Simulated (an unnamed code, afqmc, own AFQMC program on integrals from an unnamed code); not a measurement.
Timings for NH2Cl: PBE and more

NH2Cl has 4 atoms, and is taken here as neutral and with spin multiplicity 3, which need not be its ground state.

Neighbour distances: Cl–H 1.28 Å, N–H 1.04 Å. No bond of normal length joins HCl and NH, which come within 1.69 Å. The geometry need not be a minimum. Single points, run with the unnamed code.

Method         Basis                       Energy (hartree)  Correlation energy (hartree)  Wall time  Hardware                                           Notes
PBE            cc-pVDZ (42 functions)      −515.76896        –                             0.81 s     1 thread, Arm Neoverse V2                          unrestricted
r²SCAN         cc-pVDZ (42 functions)      −515.97273        –                             2.2 s      1 thread, Arm Neoverse V2                          unrestricted
HF             cc-pVDZ (42 functions)      −515.04864        –                             0.27 s     1 thread, Arm Neoverse V2                          unrestricted
B3LYP          cc-pVDZ (42 functions)      −516.04802        –                             1.1 s      1 thread, Arm Neoverse V2                          unrestricted
PBE0           cc-pVDZ (42 functions)      −515.81713        –                             1.2 s      1 thread, Arm Neoverse V2                          unrestricted
ωB97M-V        cc-pVDZ (42 functions)      −515.97891        –                             4.6 s      1 thread, Arm Neoverse V2                          unrestricted
B2PLYP         cc-pVDZ (42 functions)      −515.83032        –                             1.2 s      1 thread, Arm Neoverse V2                          6 frozen orbitals; unrestricted
RPA@PBE        cc-pVDZ (42 functions)      −515.48090        −0.45006                      1.1 s      1 thread, Arm Neoverse V2                          6 frozen orbitals; unrestricted
MRCISD+Q(4,4)  cc-pVDZ (42 functions)      −515.34366        –                             1.1 s      1 thread, Arm Neoverse V2                          frozen core; restricted open-shell
CCSD(T)        cc-pVDZ (42 functions)      −515.34391        −0.29527                      1.0 s      1 thread, Arm Neoverse V2                          6 frozen orbitals; unrestricted
CCSD(T)        def2-QZVPP (187 functions)  −515.51798        −0.42877                      2.9 s      1 × NVIDIA H100 + 1 thread, AMD EPYC 7R13 (Zen 3)  6 frozen orbitals; unrestricted
CCSDT(Q)       cc-pVDZ (42 functions)      −515.34489        −0.29625                      28 s       1 thread, Arm Neoverse V2                          6 frozen orbitals; unrestricted
full CI        STO-3G (16 functions)       −509.43833        –                             0.42 s     1 thread, Arm Neoverse V2                          6 frozen orbitals; restricted open-shell; also forces

No ratio to PBE/cc-pVDZ is drawn for the higher levels, because of different hardware or settings or searches for a lower state. CCSDT(Q)/cc-pVDZ lies 0.98 millihartree below CCSD(T)/cc-pVDZ.

The geometry is the same as above. Single point, run with afqmc (an in-house AFQMC program). Settings: cc-pVTZ (92 functions); unrestricted; 14 correlated electrons; integrals made beforehand; AFQMC/HF (phaseless, with the HF trial state; statistical error 1.07 millihartree). Result: energy −515.47636 hartree.

Another geometry was used too. Neighbour distances: Cl–H 1.19 Å, N–H 1.04 Å. No bond of normal length joins HCl and NH, which come within 1.78 Å. The geometry need not be a minimum. Single points, run with the unnamed code. Settings: unrestricted. Each run used 1 thread of an Arm Neoverse V2.

Method  Basis                   Energy (hartree)  Correlation energy (hartree)  Wall time  Notes
PBE     cc-pVDZ (42 functions)  −515.75800        –                             0.81 s
MP2     6-31G* (38 functions)   −515.25413        −0.24654                      0.52 s     no frozen orbitals; also forces

No ratio is drawn from the two times, since the runs differ in settings.

The AFQMC/HF/cc-pVTZ run was launched with:
    afqmc ham --method phaseless --trial hf --walkers 1500 --populations 20 --least-time 40 --time-step 0.005 --steps-per-block 20 --equilibration-blocks 112 --max-blocks 4000 --target-error 0.0011 --factor-cut 1e-05 --start spin_pure --seed 7825 --taylor-order 6

Times are wall-clock times, each measured once on a shared host, where other jobs can slow it. Other jobs may have used the GPU too. The times of the unnamed code are those of a development build of December 2026. Unless noted, its times include a search for a lower state from other starts. Results belong to these settings; their convergence is not shown here.
